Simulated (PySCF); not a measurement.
# What CAM-B3LYP and PBE0 cost for CH6N2P

CH6N2P has 10 atoms, and is taken here with a charge of +1 and with spin multiplicity 1. An NMR calculation at the PBE0/pcSseg-2 level (235 basis functions) needed 22 s in PySCF, on 1 thread of an Arm Neoverse V2.

Neighbour distances: C–N 1.16 to 1.29 Å, P–H 1.42 Å, N–H 1.02 to 1.11 Å. No bond of normal length joins CH3N2 and PH3, which come within 1.98 Å. TDDFT calculation with polarisability, run with PySCF 2.14.0 (with in-house routines). Settings: def2-SVPD (132 functions); density fitting. CAM-B3LYP (6 singlets and 2 triplets) took 9.8 s on 1 thread of an Arm Neoverse V2. Result: lowest singlet excitation 5.96 eV, HOMO–LUMO gap 9.22 eV.

The geometry is the same as above. NMR calculation with field gradients, run with PySCF 2.14.0 (with in-house routines). Settings: pcSseg-2 (235 functions); density fitting. PBE0 took 22 s on 1 thread of an Arm Neoverse V2. Result: mean C shielding 79.2 ppm, mean H shielding 24.90 ppm, HOMO–LUMO gap 6.82 eV.

Each time is the wall time of a single run on a shared host, where other jobs can slow it. The results hold for the settings shown, and need not be converged.
